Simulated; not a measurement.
# The cost of calculations on B3P2

B3P2 has 5 atoms, and is taken here with a charge of +1 and with spin multiplicity 1. A run at the CCSD(T)/def2-TZVPP level (177 basis functions) finished in 5.5 s, on 4 threads of an AMD EPYC 9R45 (Zen 5), building on an earlier run. Every run below took under ten seconds.

Neighbour distances: P–P 2.45 Å, B–P 1.72 to 1.89 Å, B–B 1.55 Å. Single points, computed with an electronic-structure code. Settings: no search from other starts; started from an earlier run. Each run used 4 threads of an AMD EPYC 9R45 (Zen 5).

| Method | Basis | Energy (hartree) | Correlation energy (hartree) | HOMO–LUMO gap (eV) | Wall time | Notes |
| --- | --- | --- | --- | --- | --- | --- |
| PBE-D4 | def2-TZVP (167 functions) | −756.32276 | – | 0.79 | 0.50 s | also forces |
| B97M-V | def2-TZVP (167 functions) | −756.60456 | – | 1.19 | 1.2 s |  |
| r²SCAN-D4 | def2-TZVP (167 functions) | −756.63296 | – | 1.02 | 0.80 s |  |
| PBE0-D4 | def2-TZVP (167 functions) | −756.36383 | – | 2.44 | 0.55 s |  |
| PBE-QIDH | def2-TZVP (167 functions) | −756.15840 | – | – | 1.0 s | 13 frozen orbitals |
| CCSD(T) | def2-TZVPP (177 functions) | −755.60949 | −0.64568 | – | 5.5 s | 13 frozen orbitals |

No ratio to PBE-D4/def2-TZVP is drawn for the higher levels, since the runs differ in settings.

The CCSD(T)/def2-TZVPP run was launched with `dft run in.yaml --threads 4 --pin off --events-out ev --progress --plain --max-ram 4787MiB`.

Each time is the wall time of a single run on a host shared with other jobs, which makes it rough. The times of the program are those of a development build of December 2026. The results hold for the settings shown, and need not be converged.
